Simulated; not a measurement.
How long does CCSD(T) take for C9H16B?

C9H16B has 26 atoms, and is taken here as neutral and with spin multiplicity 2. A run at the CCSD(T)/def2-SVP level (220 basis functions) took 18 s, on one NVIDIA H100 GPU and 2 threads of an AMD EPYC 7R13 (Zen 3), building on an earlier run. Every run below took under a minute.

Neighbour distances: C–C 1.50 to 1.55 Å, B–C 1.61 to 1.91 Å, C–H 1.10 to 1.12 Å, B–H 1.23 Å. Single points, computed with an electronic-structure code. Settings: unrestricted; no search from other starts. Each one ran with one NVIDIA H100 GPU and 2 threads of an AMD EPYC 7R13 (Zen 3).

Method     Basis                        Energy (hartree)  Correlation energy (hartree)  Dipole (D)  Wall time  Notes
PBE-D4     def2-TZVP (406 functions)    −377.01510        –                             –           4.9 s      density fitting; started from an earlier run
r²SCAN-D4  def2-TZVP (406 functions)    −377.29811        –                             1.98        7.5 s      density fitting; started from an earlier run; also forces
HF         6-31G (122 functions)        −374.60125        –                             –           2.9 s
B3LYP-D4   6-31G (122 functions)        −377.34729        –                             –           3.8 s
PBE0-D4    def2-TZVP (406 functions)    −377.08089        –                             –           7.0 s      density fitting; started from an earlier run
ωB97M-V    def2-TZVP (406 functions)    −377.32275        –                             –           14 s       density fitting; started from an earlier run
B2GP-PLYP  def2-mTZVPP (270 functions)  −376.96736        –                             –           58 s       10 frozen orbitals; also forces
MP2        def2-TZVP (406 functions)    −376.46433        −1.58724                      –           4.9 s      10 frozen orbitals; started from an earlier run
RPA@PBE    def2-TZVP (406 functions)    −377.41469        −2.64513                      –           8.5 s      10 frozen orbitals; started from an earlier run
CCSD(T)    def2-SVP (220 functions)     −375.99200        −1.50396                      –           18 s       10 frozen orbitals; started from an earlier run

No ratio to PBE-D4/def2-TZVP is drawn for the higher levels, because of different settings or a start from an earlier run.

The CCSD(T)/def2-SVP run was launched with:
    dft run in.yaml --threads 2 --pin off --events-out ev --progress --plain --max-ram 32768MiB --backend cuda --devices 0, --max-vram 18GiB

Each time is the wall time of a single run on a shared host, where other jobs can slow it. Other jobs may have used the GPU too. The times of the program are those of a development build of December 2026. The results hold for the settings shown, and need not be converged.
